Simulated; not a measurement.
The cost of calculations on NbPbS2

The system is a crystal of composition NbPbS2. A relaxation of cell and atoms at the r²SCAN level (8 atoms, 12×12×2 k mesh) needed 2.5 min, on 1 thread of an Intel Xeon Platinum 8259CL (Cascade Lake). Every run below took under five minutes.

Starting cell: 8 atoms, space group P6_3/mmc, edges of 3.387, 3.387 and 17.863 Å, angles of 90°, 90° and 120°, 22.19 Å³ per atom. Relaxations of cell and atoms, run with an electronic-structure code. Settings: a 12×12×2 k mesh; no spin polarisation.

Method  Basis        Relaxed volume (Å³/atom)  Gap (eV)  Wall time  Hardware
PBE     PAW, 420 eV  22.40                     none      59 s       1 thread, Arm Neoverse V2
r²SCAN  PAW, 500 eV  22.12                     none      2.5 min    1 thread, Intel Xeon Platinum 8259CL (Cascade Lake)

No ratio is drawn from the two times, since the runs differ in hardware and settings.

The r²SCAN run was launched with:
    dft run input.yaml --threads 1 --pin off --max-ram 2560MiB --backend cpu --events-out ev --progress --plain --runs-dir out

Times are wall-clock times, each measured once on a host shared with other jobs, which makes it rough. The program was a development build of December 2026, and later builds may differ in speed. The results hold for the settings shown, and need not be converged.
